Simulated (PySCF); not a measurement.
# C3H7O2 at 3 levels of theory: results, times and hardware

C3H7O2 (SMILES COCC[O]) has 12 atoms, and is taken here as neutral and with spin multiplicity 2. A run at the HSE06/def2-TZVP level (197 basis functions) took 66 s in PySCF, on 1 thread of an Arm Neoverse N1. Every run below took under five minutes.

Neighbour distances: C–O 1.35 to 1.39 Å, C–C 1.53 Å, C–H 1.10 to 1.12 Å. Single points, run with PySCF 2.14.0 (with in-house routines). Settings: def2-TZVP (197 functions); unrestricted; density fitting. Each one ran with 1 thread of an Arm Neoverse N1.

| Method | Energy (hartree) | Dipole (D) | Wall time |
| --- | --- | --- | --- |
| LDA | −266.80343 | 2.94 | 28 s |
| HSE06 | −268.70732 | 1.99 | 66 s |
| PBE0-D3(BJ) | −268.68954 | 1.99 | 38 s |

On like hardware and at like settings, PBE0-D3(BJ) took about 1.4 times as long as LDA.

Each time is the wall time of a single run on a shared host, where other jobs can slow it. Results belong to these settings; their convergence is not shown here.
